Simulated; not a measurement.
# What PBE and CCSD(T) cost for CH6MgSi

CH6MgSi has 9 atoms, and is taken here as neutral and with spin multiplicity 1. A run at the CCSD(T)/def2-TZVPP level (189 basis functions) finished in 64 s, on 2 threads of an Arm Neoverse V1. Every run below took under five minutes.

Neighbour distances: Mg–Si 2.51 Å, Si–H 1.55 Å, C–H 1.09 Å. No bond of normal length joins CH4 and MgSiH2, which come within 2.93 Å. Single points, computed with an electronic-structure code. Settings: def2-TZVPP (189 functions). Each one ran with 2 threads of an Arm Neoverse V1.
- PBE-D4: 2.1 s; energy −530.91665 hartree
- r²SCAN-D4: 4.4 s; energy −531.15970 hartree
- B3LYP-D4: 2.4 s; energy −531.31067 hartree
- PBE0-D4: 2.8 s; energy −530.96743 hartree, HOMO–LUMO gap 3.42 eV
- ωB97M-V: 10 s; energy −531.17067 hartree
- CCSD(T) (7 frozen orbitals): 64 s; energy −530.44488 hartree, correlation energy −0.59785 hartree

At the same numerical settings on the same kind of machine, r²SCAN-D4 took about 2.1 times as long as PBE-D4, ωB97M-V about 4.7 times and CCSD(T) about 30 times.

The CCSD(T) run was launched with `dft run in.yaml --threads 2 --pin off --events-out ev --progress --plain --max-ram 4352MiB`.

Times are wall-clock times, each measured once on a host shared with other jobs, which makes it rough. The program was a development build of December 2026, and later builds may differ in speed. Unless noted, its times include a search for a lower state from other starts. Results belong to these settings; their convergence is not shown here.
